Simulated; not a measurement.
# CH3Br3NNb: results and run times by method

CH3Br3NNb has 9 atoms, and is taken here with a charge of +1 and with spin multiplicity 2. A run at the PBE-QIDH/def2-TZVP level (264 basis functions) took 78 s, on 4 threads of an Arm Neoverse V1, building on an earlier run. Every run below took under five minutes.

Neighbour distances: Nb–Br 2.45 Å, Nb–N 1.74 Å, C–N 1.42 Å, C–H 1.10 Å. Single points, run with an electronic-structure code. Settings: def2-TZVP (264 functions); unrestricted; no search from other starts; core potential. Each one ran with 4 threads of an Arm Neoverse V1.

| Method | Energy (hartree) | Wall time | Notes |
| --- | --- | --- | --- |
| PBE-D4 | −7872.82162 | 12 s | started from an earlier run |
| PBE0-D4 | −7873.03027 | 69 s |  |
| PBE-QIDH | −7871.98326 | 78 s | 29 frozen orbitals; started from an earlier run |

No ratio to PBE-D4 is drawn for PBE0-D4 or PBE-QIDH, because of different settings or a start from an earlier run.

The PBE-QIDH run was launched with `dft run in.yaml --threads 4 --pin off --events-out ev --progress --plain --max-ram 4787MiB`.

Times are wall-clock times, each measured once on a shared host, where other jobs can slow it. The times of the program are those of a development build of December 2026. Results belong to these settings; their convergence is not shown here.
